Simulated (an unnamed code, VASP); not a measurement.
# Ru5Al4: results and run times by method

The system is a slab of composition Ru5Al4. A run at the r²SCAN level (9 atoms, 12×12×1 k mesh) finished in 21 min in VASP, with 1 MPI rank on an Intel Xeon Platinum 8488C (Sapphire Rapids).

Cell: 9 atoms, edges of 2.983, 2.983 and 26.930 Å, angles of 90°. Single point with forces and stress, run with VASP 6.6.1. Settings: plane waves to 520 eV with PAW (Al, Ru_pv); a 12×12×1 k mesh; no spin polarisation. r²SCAN took 21 min with 1 MPI rank on an Intel Xeon Platinum 8488C (Sapphire Rapids). Result: no gap, largest force 0.020 eV/Å.

The time of r²SCAN includes a first step with PBE, which took 4.2 min.

Starting cell: 9 atoms, edges of 2.983, 2.983 and 26.930 Å, angles of 90°. Its atoms' positions may differ from those above. Relaxation of the atoms, computed with the unnamed code. Further output: fields on a grid. Settings: plane waves to 500 eV with PAW; a 12×12×1 k mesh; no spin polarisation; r²SCAN. Result: no gap.

Another structure of this composition: 9 atoms, edges of 2.992, 2.992 and 31.966 Å, angles of 90°. Single point with forces and stress, run with VASP 6.6.1. Settings: plane waves to 520 eV with PAW (Al, Ru_pv); a 17×17×1 k mesh; no spin polarisation. PBEsol took 56 min with 1 MPI rank on an AMD EPYC 7R13 (Zen 3). Result: no gap, largest force 0.829 eV/Å.

The forces show that the atoms are well away from equilibrium.

Each step of the r²SCAN (VASP) run was launched with `mpirun -np 1 vasp_std > vasp.out`.

Each time is the wall time of a single run on a host shared with other jobs, which makes it rough. Results belong to these settings; their convergence is not shown here.
